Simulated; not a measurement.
# How long does r²SCAN take for CH4BGaSi?

CH4BGaSi has 8 atoms, and is taken here as neutral and with spin multiplicity 1. A run at the r²SCAN-D4/def2-SVP level (98 basis functions) finished in 0.66 s, on 2 threads of an AMD EPYC 9R45 (Zen 5). Every run below took under ten seconds.

Neighbour distances include: Ga–Si 2.64 Å, B–Si 1.94 Å, B–C 1.46 Å, C–H 1.08 to 1.10 Å. No bond of normal length joins CH3BGaSi and H, which come within 2.04 Å. Single points, computed with an electronic-structure code. Each one ran with 2 threads of an AMD EPYC 9R45 (Zen 5).

| Method | Basis | Energy (hartree) | Wall time | Notes |
| --- | --- | --- | --- | --- |
| r²SCAN-D4 | def2-SVP (98 functions) | −2279.08913 | 0.66 s | no search from other starts |
| HF | STO-3G (41 functions) | −2250.28089 | 0.42 s |  |

No cost ratio is given, since the runs differ in settings.

The r²SCAN-D4/def2-SVP run was launched with `dft run input.yaml --threads 2 --pin off --max-ram 4350MiB --events-out events.jsonl --progress --plain --runs-dir runs`.

Each time is the wall time of a single run on a host shared with other jobs, which makes it rough. The program was a development build of December 2026, and later builds may differ in speed. Unless noted, its times include a search for a lower state from other starts. Results belong to these settings; their convergence is not shown here.
